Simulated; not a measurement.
# What r²SCAN and CCSD(T) cost for CHAlFO2

CHAlFO2 has 6 atoms, and is taken here with a charge of −1 and with spin multiplicity 1. A run at the CCSD(T)/def2-SVPD level (121 basis functions) took 27 s, on 2 threads of an Intel Xeon at 2.5 GHz (Skylake/Cascade Lake).

Neighbour distances include: Al–F 1.73 Å, Al–O 1.87 Å, Al–C 2.30 Å, C–O 1.35 Å. Single points, run with an electronic-structure code. Each one ran with 2 threads of an Intel Xeon at 2.5 GHz (Skylake/Cascade Lake).

| Method | Basis | Energy (hartree) | Correlation energy (hartree) | HOMO–LUMO gap (eV) | Wall time | Notes |
| --- | --- | --- | --- | --- | --- | --- |
| PBE0 | def2-TZVPD (209 functions) | −531.32306 | – | 4.93 | 14 s | also forces |
| MP2 | def2-TZVPPD (222 functions) | −530.78547 | −0.95759 | – | 15 s | 9 frozen orbitals |
| CCSD(T) | def2-SVPD (121 functions) | −530.22557 | −0.82056 | – | 27 s | 9 frozen orbitals |

No ratio to PBE0/def2-TZVPD is drawn for MP2/def2-TZVPPD or CCSD(T)/def2-SVPD, since the runs differ in settings.

Another geometry was used too. Neighbour distances include: Al–F 1.70 Å, Al–O 1.80 Å, Al–C 2.19 Å, C–O 1.33 Å. Single point, run with an electronic-structure code. Settings: def2-SVPD (121 functions); no search from other starts. r²SCAN-D4 took 3.6 s on 2 threads of an Intel Xeon at 2.5 GHz (Skylake/Cascade Lake). Result: energy −531.16090 hartree, HOMO–LUMO gap 3.84 eV.

The highest filled level lies above zero in at least one run, where the extra charge is then held only by the finite basis.

The CCSD(T)/def2-SVPD run was launched with `dft run input.yaml --threads 2 --pin off --max-ram 4350MiB --events-out events.jsonl --progress --plain --runs-dir runs`.

Each time is the wall time of a single run on a host shared with other jobs, which makes it rough. The program was a development build of December 2026, and later builds may differ in speed. Unless noted, its times include a search for a lower state from other starts. The results hold for the settings shown, and need not be converged.
